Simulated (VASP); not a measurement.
# Timings for ScCl: PBE and PBE0

The system is a crystal of composition ScCl. A run at the PBE0 level (2 atoms, 4×4×3 k mesh) finished in 2.6 min in VASP, with 1 MPI rank on an Intel Xeon Platinum 8488C (Sapphire Rapids). Every run below took under five minutes.

Cell: 2 atoms, space group P6/mmm, edges of 3.762, 3.762 and 4.831 Å, angles of 90°, 90° and 120°, 29.60 Å³ per atom. Single points with forces and stress, computed with VASP 6.6.1. Settings: no spin polarisation.

| Method | Basis | k mesh | Gap (eV) | Pressure (GPa) | Wall time | Hardware |
| --- | --- | --- | --- | --- | --- | --- |
| PBE | PAW (Cl, Sc_sv), 500 eV | 8×8×6 | none | −1.3 | 25 s | 1 MPI rank, AMD EPYC (Zen 5) |
| PBE0 | PAW (Cl, Sc_sv), 400 eV | 4×4×3 | 0.99 | −1.4 | 2.6 min | 1 MPI rank, Intel Xeon Platinum 8488C (Sapphire Rapids) |

No cost ratio is given, since the runs differ in hardware and settings. The time of PBE0 includes a first step with PBE, which took 4.3 s.

Each step of the PBE0 run was launched with `mpirun -np 1 vasp_std > vasp.out`.

Each time is the wall time of a single run on a shared host, where other jobs can slow it. Gaps are read on the k mesh, which can miss the band edges. Results belong to these settings; their convergence is not shown here.
